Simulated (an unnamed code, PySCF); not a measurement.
# CH4CdO: results and run times by method

CH4CdO (SMILES [CH3][Cd][OH]) has 7 atoms, and is taken here as neutral and with spin multiplicity 1. A run at the CCSD(T)/def2-TZVPP level (174 basis functions) took 56 s in the unnamed code, on 4 threads of an Arm Neoverse V2.

Neighbour distances: Cd–O 1.97 Å, Cd–C 2.09 Å, O–H 0.96 Å, C–H 1.09 Å. Single points, computed with the unnamed code. Settings: core potential. Each run used 4 threads of an Arm Neoverse V2.

| Method | Basis | Energy (hartree) | Correlation energy (hartree) | HOMO–LUMO gap (eV) | Dipole (D) | Wall time | Notes |
| --- | --- | --- | --- | --- | --- | --- | --- |
| LDA | def2-TZVPP (174 functions) | −282.33346 | – | 4.72 | – | 0.65 s |  |
| revPBE-D4 | def2-TZVPP (174 functions) | −283.58062 | – | 4.66 | – | 1.1 s |  |
| B97M-V | def2-TZVPP (174 functions) | −283.52209 | – | 5.07 | – | 4.8 s |  |
| r²SCAN-D4 | def2-TZVPP (174 functions) | −283.54888 | – | 5.30 | 2.16 | 2.5 s | also forces |
| BHLYP-D4 | def2-TZVPP (174 functions) | −283.39586 | – | 9.01 | – | 1.2 s |  |
| HSE06-D4 | def2-TZVPP (174 functions) | −283.40836 | – | 6.28 | – | 1.5 s |  |
| PBE0-D4 | def2-TZVPP (174 functions) | −283.41560 | – | 7.06 | – | 1.2 s |  |
| PBE-QIDH | def2-TZVPP (174 functions) | −283.35263 | – | – | – | 2.4 s | 2 frozen orbitals |
| MP2 | def2-QZVPP (322 functions) | −283.24374 | −1.27415 | – | – | 6.5 s | 2 frozen orbitals |
| RPA@PBE | def2-TZVPP (174 functions) | −283.56208 | −1.64803 | – | – | 2.8 s | 2 frozen orbitals |
| CCSD(T) | def2-TZVPP (174 functions) | −283.13460 | −1.17478 | – | – | 56 s | 2 frozen orbitals |

With matching settings and hardware, PBE-QIDH/def2-TZVPP took about 2.3 times as long as revPBE-D4/def2-TZVPP, RPA@PBE/def2-TZVPP about 2.7 times and CCSD(T)/def2-TZVPP about 53 times. No ratio to revPBE-D4/def2-TZVPP is drawn for r²SCAN-D4/def2-TZVPP or MP2/def2-QZVPP, since the runs differ in settings.

Neighbour distances: Cd–O 1.97 Å, Cd–C 2.09 Å, O–H 0.96 Å, C–H 1.09 Å. Single points, run with PySCF 2.14.0. Settings: def2-TZVPP (174 functions); core potential. Each run used 1 thread of an Intel Xeon at 2.5 GHz (Skylake/Cascade Lake).

| Method | Energy (hartree) | Correlation energy (hartree) | HOMO–LUMO gap (eV) | Dipole (D) | Notes |
| --- | --- | --- | --- | --- | --- |
| PBE-D4 | −283.42354 | – | 4.67 | 2.07 |  |
| r²SCAN-D4 | −283.54888 | – | 5.30 | 2.16 |  |
| M06-2X | −283.42058 | – | 8.97 | 2.29 |  |
| B2PLYP | −283.38409 | – | – | – | 2 frozen orbitals |
| MP2 | −283.11847 | −1.15864 | – | – | 2 frozen orbitals |

No ratio to PBE-D4 is drawn for the higher levels, since the runs differ in settings.

The CCSD(T)/def2-TZVPP run was launched with `dft run in.yaml --threads 4 --pin off --events-out ev --progress --plain --max-ram 10444MiB`.

Times are wall-clock times, each measured once on a host shared with other jobs, which makes it rough. The unnamed code was a development build of December 2026, and later builds may differ in speed. Unless noted, its times include a search for a lower state from other starts. Results belong to these settings; their convergence is not shown here.
